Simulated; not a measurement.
# The cost of calculations on Be5ZnSe6

The system is a crystal of composition Be5ZnSe6. A run at the r²SCAN level (12 atoms, 6×6×4 k mesh) needed 1.9 min, on 4 threads of an Arm Neoverse V2. Every run below took under five minutes.

Cell: 12 atoms, space group P31m, edges of 6.435, 6.435 and 6.118 Å, angles of 90°, 90° and 120°, 18.28 Å³ per atom. Single points with forces and stress, run with an electronic-structure code. Settings: no spin polarisation. Each one ran with 4 threads of an Arm Neoverse V2.

| Method | Basis | k mesh | Gap (eV) | Pressure (GPa) | Largest force (eV/Å) | Wall time | Notes |
| --- | --- | --- | --- | --- | --- | --- | --- |
| PBE | PAW, 420 eV | 3×3×4 | 2.97 | 0.0 | 0.004 | 3.2 s |  |
| PBEsol | PAW, 420 eV | 6×6×4 | 2.88 | −2.4 | 0.108 | 77 s | also bands on a path, DOS and populations |
| r²SCAN | PAW, 500 eV | 6×6×4 | 3.47 | −1.0 | 0.135 | 1.9 min | also bands on a path, DOS, populations and fields on a grid |

No ratio to PBE is drawn for r²SCAN, since the runs differ in settings.

The r²SCAN run was launched with `dft run input.yaml --threads 4 --pin off --max-ram 8192MiB --backend cpu --events-out ev --progress --plain --runs-dir out`.

Times are wall-clock times, each measured once on a shared host, where other jobs can slow it. The program was a development build of December 2026, and later builds may differ in speed. Gaps are read on the k mesh, which can miss the band edges. The results hold for the settings shown, and need not be converged.
